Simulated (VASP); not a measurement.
# RbVCl3: results and run times by method

The system is a crystal of composition RbVCl3. A run at the r²SCAN level (5 atoms, 8×8×8 k mesh) took 8.9 min in VASP, with 1 MPI rank on an Intel Xeon. Every run below took under ten minutes.

Cell: 5 atoms, space group Pm-3m, edges of 5.025 Å, angles of 90°, 25.38 Å³ per atom. Single points with populations, computed with VASP 6.6.1. Settings: an 8×8×8 k mesh; spin-polarised. Each one ran with 1 MPI rank on an Intel Xeon.

| Method | Basis | Gap (eV) | Pressure (GPa) | Net moment (μB) | Wall time | Notes |
| --- | --- | --- | --- | --- | --- | --- |
| PBE+U | PAW (Cl, Rb_sv, V_sv), 500 eV | 4.98 | 3.1 | 3.00 | 4.1 min | U = 7 eV on V; also fields on a grid |
| r²SCAN | PAW (Cl, Rb_sv, V_sv), 550 eV | 1.43 | −0.6 | 3.00 | 8.9 min |  |

No ratio is drawn from the two times, since the runs differ in settings. The time of r²SCAN includes a first step with PBE, which took 3.1 min.

Each step of the r²SCAN run was launched with `mpirun -np 1 vasp_std > vasp.out`.

Each time is the wall time of a single run on a shared host, where other jobs can slow it. Gaps are read on the k mesh, which can miss the band edges. The results hold for the settings shown, and need not be converged.
